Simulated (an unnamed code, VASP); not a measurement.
# The cost of calculations on W4Au4

The system is an interface cell of composition W4Au4. A relaxation of the atoms and part of the cell at the r²SCAN level (8 atoms, 12×12×2 k mesh) needed 5.8 min in the unnamed code, on 2 threads of an Arm Neoverse V2.

Cell: 8 atoms, edges of 2.827, 2.827 and 24.468 Å, angles of 90°, 56.2° and 120°. Single point with forces and stress, run with VASP 6.6.1. Settings: plane waves to 400 eV with PAW (Au, W_sv); a 12×12×2 k mesh; no spin polarisation; PBEsol with 1 MPI rank on an AMD EPYC (Zen 5). Result: no gap, largest force 0.024 eV/Å.

Another structure of this composition, at the start: 8 atoms, edges of 2.916, 2.916 and 22.174 Å, angles of 90°, 61° and 120°. Relaxation of the atoms and part of the cell, run with the unnamed code. Further output: populations and fields on a grid. Settings: plane waves to 500 eV with PAW; a 12×12×2 k mesh; no spin polarisation. r²SCAN took 5.8 min on 2 threads of an Arm Neoverse V2. Result: no gap.

The r²SCAN run was launched with `dft run input.yaml --threads 2 --pin off --max-ram 5120MiB --backend cpu --events-out ev --progress --plain --runs-dir out`.

Each time is the wall time of a single run on a host shared with other jobs, which makes it rough. The times of the unnamed code are those of a development build of December 2026. Results belong to these settings; their convergence is not shown here.
